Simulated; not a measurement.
# SrRh at 2 levels of theory: results, times and hardware

The system is a crystal of composition SrRh. A relaxation of cell and atoms at the r²SCAN level (2 atoms, 24×24×24 k mesh) took 15 min, on 1 thread of an Intel Xeon Platinum 8259CL (Cascade Lake).

Starting cell: 2 atoms, space group R-3m, edges of 5.375 Å, angles of 34.3°, 22.03 Å³ per atom. Relaxation of cell and atoms, computed with an electronic-structure code. Settings: plane waves to 500 eV with PAW; a 24×24×24 k mesh; no spin polarisation. r²SCAN took 15 min on 1 thread of an Intel Xeon Platinum 8259CL (Cascade Lake). Result: relaxed volume 23.95 Å³/atom, no gap.

Starting cell: 2 atoms, space group R-3m, edges of 6.260 Å, angles of 33.6°, 33.37 Å³ per atom. Relaxation of cell and atoms, run with an electronic-structure code. Settings: plane waves to 420 eV with PAW; a 13×13×13 k mesh; no spin polarisation. LDA took 3.4 min on 1 thread of an Intel Xeon at 2.5 GHz (Skylake/Cascade Lake). Result: relaxed volume 21.70 Å³/atom, no gap.

The r²SCAN run was launched with `dft run input.yaml --threads 1 --pin off --max-ram 2560MiB --backend cpu --events-out ev --progress --plain --runs-dir out`.

Each time is the wall time of a single run on a host shared with other jobs, which makes it rough. The times of the program are those of a development build of December 2026. Results belong to these settings; their convergence is not shown here.
